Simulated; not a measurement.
# The cost of calculations on ZnCl4

ZnCl4 has 5 atoms, and is taken here with a charge of −2 and with spin multiplicity 1. A run at the CCSD(T)/def2-SVPD level (142 basis functions) finished in 24 s, on 2 threads of an Arm Neoverse V2, building on an earlier run. Every run below took under a minute.

Neighbour distances: Zn–Cl 2.35 Å. Single points, computed with an electronic-structure code. Settings: no search from other starts. Each one ran with 2 threads of an Arm Neoverse V2.

| Method | Basis | Energy (hartree) | Correlation energy (hartree) | HOMO–LUMO gap (eV) | Wall time | Notes |
| --- | --- | --- | --- | --- | --- | --- |
| PBE-D4 | def2-SVPD (142 functions) | −3618.65563 | – | 4.67 | 2.4 s | started from an earlier run |
| r²SCAN-D4 | def2-TZVPD (235 functions) | −3620.39564 | – | 5.29 | 11 s | started from an earlier run; also forces |
| HF | STO-3G (54 functions) | −3575.48609 | – | 9.99 | 0.70 s |  |
| HSE06-D4 | def2-TZVPD (235 functions) | −3619.64319 | – | 5.55 | 8.5 s | started from an earlier run |
| PBE0-D4 | def2-SVPD (142 functions) | −3618.83849 | – | 6.57 | 3.6 s | started from an earlier run |
| RPA@PBE | def2-SVPD (142 functions) | −3616.56897 | −1.34198 | – | 4.3 s | 29 frozen orbitals; started from an earlier run |
| CCSD(T) | def2-SVPD (142 functions) | −3616.24161 | −0.95891 | – | 24 s | 29 frozen orbitals; started from an earlier run |

No ratio to PBE-D4/def2-SVPD is drawn for the higher levels, because of different settings or a start from an earlier run. The highest filled level lies above zero in at least one run, where the extra charge is then held only by the finite basis.

The CCSD(T)/def2-SVPD run was launched with `dft run in.yaml --threads 2 --pin off --events-out ev --progress --plain --max-ram 4352MiB`.

Times are wall-clock times, each measured once on a host shared with other jobs, which makes it rough. The program was a development build of December 2026, and later builds may differ in speed. Results belong to these settings; their convergence is not shown here.
